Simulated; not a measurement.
# How long does CCSD(T) take for C2H3S2?

C2H3S2 (SMILES SC=C=[SH+]) has 7 atoms, and is taken here with a charge of +1 and with spin multiplicity 1. A run at the CCSD(T)/def2-TZVPP level (188 basis functions) needed 48 s, on 2 threads of an Arm Neoverse V2. Every run below took under a minute.

Neighbour distances: C–S 1.58 to 1.72 Å, C–C 1.30 Å, S–H 1.34 to 1.37 Å, C–H 1.09 Å. Single points, run with an electronic-structure code. Settings: def2-TZVPP (188 functions). Each run used 2 threads of an Arm Neoverse V2.

| Method | Energy (hartree) | Correlation energy (hartree) | HOMO–LUMO gap (eV) | Wall time | Notes |
| --- | --- | --- | --- | --- | --- |
| PBE-D4 | −873.67033 | – | – | 2.2 s |  |
| r²SCAN-D4 | −874.00216 | – | – | 4.6 s |  |
| B3LYP-D4 | −874.14624 | – | – | 2.8 s |  |
| PBE0-D4 | −873.73058 | – | 3.88 | 3.1 s |  |
| ωB97M-V | −874.02078 | – | – | 8.5 s |  |
| CCSD(T) | −872.97680 | −0.71641 | – | 48 s | 12 frozen orbitals |

On like hardware and at like settings, r²SCAN-D4 took about 2.1 times as long as PBE-D4, ωB97M-V about 3.9 times and CCSD(T) about 22 times.

The CCSD(T) run was launched with `dft run in.yaml --threads 2 --pin off --events-out ev --progress --plain --max-ram 4352MiB`.

Times are wall-clock times, each measured once on a host shared with other jobs, which makes it rough. The times of the program are those of a development build of December 2026. Unless noted, its times include a search for a lower state from other starts. The results hold for the settings shown, and need not be converged.
